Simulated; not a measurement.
# The cost of calculations on CuSnSi2H2

CuSnSi2H2 has 6 atoms, and is taken here with a charge of −1 and with spin multiplicity 1. A run at the r²SCAN-D4/def2-SVPD level (130 basis functions) finished in 2.9 s, on 2 threads of an Intel Xeon 6975P-C (Granite Rapids). Every run below took under ten seconds.

Neighbour distances: Sn–Si 2.53 Å, Cu–Si 2.24 Å, Si–Si 2.19 Å, Cu–H 1.59 Å. No bond of normal length joins CuSnSi2H and H, which come within 2.24 Å. Single points, run with an electronic-structure code. Hardware for each run: 2 threads of an Intel Xeon 6975P-C (Granite Rapids).
- r²SCAN-D4 (def2-SVPD, 130 functions; no search from other starts; core potential): 2.9 s; energy −2434.62767 hartree, HOMO–LUMO gap 1.73 eV
- HF (STO-3G, 65 functions): 6.3 s; energy −8155.65095 hartree

No cost ratio is given, since the runs differ in settings.

The r²SCAN-D4/def2-SVPD run was launched with `dft run input.yaml --threads 2 --pin off --max-ram 4350MiB --events-out events.jsonl --progress --plain --runs-dir runs`.

Each time is the wall time of a single run on a shared host, where other jobs can slow it. The times of the program are those of a development build of December 2026. Unless noted, its times include a search for a lower state from other starts. The results hold for the settings shown, and need not be converged.
